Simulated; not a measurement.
# What HF and r²SCAN cost for CHClSn

CHClSn (SMILES [CH]#[Sn][Cl]) has 4 atoms, and is taken here as neutral and with spin multiplicity 1. A run at the r²SCAN-D4/def2-SVP level (63 basis functions) needed 3.9 s, on 1 thread of an AMD EPYC (Zen 3). Every run below took under ten seconds.

Neighbour distances: Sn–Cl 2.36 Å, Sn–C 1.98 Å, C–H 1.10 Å. Single points, computed with an electronic-structure code. Each run used 1 thread of an AMD EPYC (Zen 3).

| Method | Basis | Energy (hartree) | HOMO–LUMO gap (eV) | Wall time | Notes |
| --- | --- | --- | --- | --- | --- |
| r²SCAN-D4 | def2-SVP (63 functions) | −712.94382 | 0.97 | 3.9 s | no search from other starts; core potential |
| HF | STO-3G (42 functions) | −6455.70074 | – | 3.9 s |  |

No ratio is drawn from the two times, since the runs differ in settings. A busy host probably lengthened the run of HF/STO-3G.

The r²SCAN-D4/def2-SVP run was launched with `dft run input.yaml --threads 1 --pin off --max-ram 2610MiB --events-out events.jsonl --progress --plain --runs-dir runs`.

Each time is the wall time of a single run on a host shared with other jobs, which makes it rough. The times of the program are those of a development build of December 2026. Unless noted, its times include a search for a lower state from other starts. Results belong to these settings; their convergence is not shown here.
